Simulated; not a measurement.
GaAsH6O3: results and run times by method

GaAsH6O3 (SMILES [OH][Ga-]([OH])([OH])[AsH3+]) has 11 atoms, and is taken here as neutral and with spin multiplicity 1. A run at the CCSD(T)/def2-SVP level (136 basis functions) took 30 s, on 4 threads of an Arm Neoverse V2.

Neighbour distances: Ga–As 2.71 Å, Ga–O 1.79 to 1.80 Å, As–H 1.51 Å, O–H 0.96 Å. Single points, computed with an electronic-structure code. Each one ran with 4 threads of an Arm Neoverse V2.

Method        Basis                       Energy (hartree)  Correlation energy (hartree)  HOMO–LUMO gap (eV)  Dipole (D)  Wall time  Notes
LDA           def2-TZVPP (273 functions)  −4382.24142       –                             5.21                –           2.0 s
revPBE-D4     def2-TZVPP (273 functions)  −4389.82697       –                             5.29                –           3.3 s
B97M-V        def2-TZVPP (273 functions)  −4389.34833       –                             5.86                –           16 s
r²SCAN-D4     def2-TZVPP (273 functions)  −4390.07764       –                             6.06                3.60        8.0 s      also forces
CAM-B3LYP-D4  def2-TZVPP (273 functions)  −4390.38238       –                             9.84                –           7.5 s
HSE06-D4      def2-TZVPP (273 functions)  −4389.43093       –                             6.87                –           7.0 s
PBE0-D4       def2-TZVPP (273 functions)  −4389.44038       –                             7.63                –           6.5 s
PBE-QIDH      def2-TZVPP (273 functions)  −4388.75302       –                             –                   –           10 s       21 frozen orbitals
MP2           def2-TZVPP (273 functions)  −4386.97372       −1.24981                      –                   –           7.0 s      21 frozen orbitals
RPA@PBE       def2-TZVPP (273 functions)  −4387.54132       −1.91396                      –                   –           11 s       21 frozen orbitals
CCSD(T)       def2-SVP (136 functions)    −4385.97527       −1.07645                      –                   –           30 s       21 frozen orbitals

On like hardware and at like settings, PBE-QIDH/def2-TZVPP took about 5.0 times as long as LDA/def2-TZVPP, MP2/def2-TZVPP about 3.5 times and RPA@PBE/def2-TZVPP about 5.3 times. No ratio to LDA/def2-TZVPP is drawn for r²SCAN-D4/def2-TZVPP or CCSD(T)/def2-SVP, since the runs differ in settings.

The CCSD(T)/def2-SVP run was launched with:
    dft run in.yaml --threads 4 --pin off --events-out ev --progress --plain --max-ram 11315MiB

Each time is the wall time of a single run on a shared host, where other jobs can slow it. The times of the program are those of a development build of December 2026. Unless noted, its times include a search for a lower state from other starts. Results belong to these settings; their convergence is not shown here.
